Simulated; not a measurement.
# CH5FGa: results and run times by method

CH5FGa (SMILES [CH3][GaH2-][F]) has 8 atoms, and is taken here with a charge of −1 and with spin multiplicity 3, which need not be its ground state. A run at the PBE0/def2-TZVPD level (176 basis functions) needed 22 s, on 2 threads of an Intel Xeon at 2.7 GHz. Every run below took under a minute.

Neighbour distances: Ga–F 1.91 Å, Ga–C 2.05 Å, Ga–H 1.63 Å, C–H 1.11 Å. Single point, run with an electronic-structure code. Settings: def2-TZVPD (176 functions); unrestricted. PBE0 took 22 s on 2 threads of an Intel Xeon at 2.7 GHz. Result: energy −2065.36157 hartree.

Another geometry was used too. Neighbour distances: Ga–F 1.80 Å, Ga–C 2.04 Å, Ga–H 1.57 Å, C–H 1.10 Å. Single point, run with an electronic-structure code. Settings: def2-SVPD (121 functions); unrestricted; no search from other starts. r²SCAN-D4 took 5.4 s on 2 threads of an Intel Xeon at 2.7 GHz. Result: energy −2065.27979 hartree.

The PBE0/def2-TZVPD run was launched with `dft run input.yaml --threads 2 --pin off --max-ram 4350MiB --events-out events.jsonl --progress --plain --runs-dir runs`.

Each time is the wall time of a single run on a shared host, where other jobs can slow it. The program was a development build of December 2026, and later builds may differ in speed. Unless noted, its times include a search for a lower state from other starts. The results hold for the settings shown, and need not be converged.
